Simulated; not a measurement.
# How long does B3LYP take for CH11BOSi3?

CH11BOSi3 (SMILES BO[SiH]([SiH3])C[SiH3]) has 17 atoms, and is taken here as neutral and with spin multiplicity 1. A geometry optimisation at the B3LYP-D4/6-31G* level (124 basis functions) finished in 53 s, on 2 threads of an AMD EPYC 9R45 (Zen 5).

Neighbour distances at the start include: Si–Si 2.28 Å, Si–O 1.73 Å, Si–C 1.88 to 1.89 Å, B–O 1.44 Å. Geometry optimisations, run with an electronic-structure code.
- r²SCAN-D4 (6-31G*, 124 functions): 2.2 min on 2 threads of an Arm Neoverse V1; energy −1013.12323 hartree, dipole 1.59 D
- B3LYP-D4 (6-31G*, 124 functions): 53 s on 2 threads of an AMD EPYC 9R45 (Zen 5); energy −1013.38530 hartree, dipole 1.58 D
- PBE0 (STO-3G, 53 functions; no search from other starts): 86 s on 1 thread of an Arm Neoverse V2; energy −1000.97857 hartree, dipole 2.62 D

No ratio to r²SCAN-D4/6-31G* is drawn for B3LYP-D4/6-31G* or PBE0/STO-3G, since the runs differ in hardware and settings.

The B3LYP-D4/6-31G* run was launched with `dft run input.yaml --threads 2 --pin off --max-ram 3072MiB --backend cpu --events-out ev --progress --plain --runs-dir out`.

Each time is the wall time of a single run on a host shared with other jobs, which makes it rough. The program was a development build of December 2026, and later builds may differ in speed. Unless noted, its times include a search for a lower state from other starts. The results hold for the settings shown, and need not be converged.
